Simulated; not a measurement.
# Timings for C4H3BrF2O: HF and r²SCAN

C4H3BrF2O (SMILES FC=COC(F)=CBr) has 11 atoms, and is taken here as neutral and with spin multiplicity 1. A run at the r²SCAN-D4/def2-SVP level (145 basis functions) finished in 2.0 s, on 4 threads of an Arm Neoverse V1.

Neighbour distances include: C–Br 1.88 Å, C–F 1.34 Å, C–O 1.34 to 1.37 Å, C–C 1.33 Å. Single points, run with an electronic-structure code. Hardware for each run: 4 threads of an Arm Neoverse V1.

| Method | Basis | Energy (hartree) | Wall time | Notes |
| --- | --- | --- | --- | --- |
| r²SCAN-D4 | def2-SVP (145 functions) | −3002.35936 | 2.0 s | no search from other starts |
| HF | STO-3G (56 functions) | −2965.86386 | 0.24 s |  |

No ratio is drawn from the two times, since the runs differ in settings.

The r²SCAN-D4/def2-SVP run was launched with `dft run input.yaml --threads 4 --pin off --max-ram 7830MiB --events-out events.jsonl --progress --plain --runs-dir runs`.

Times are wall-clock times, each measured once on a host shared with other jobs, which makes it rough. The program was a development build of December 2026, and later builds may differ in speed. Unless noted, its times include a search for a lower state from other starts. Results belong to these settings; their convergence is not shown here.
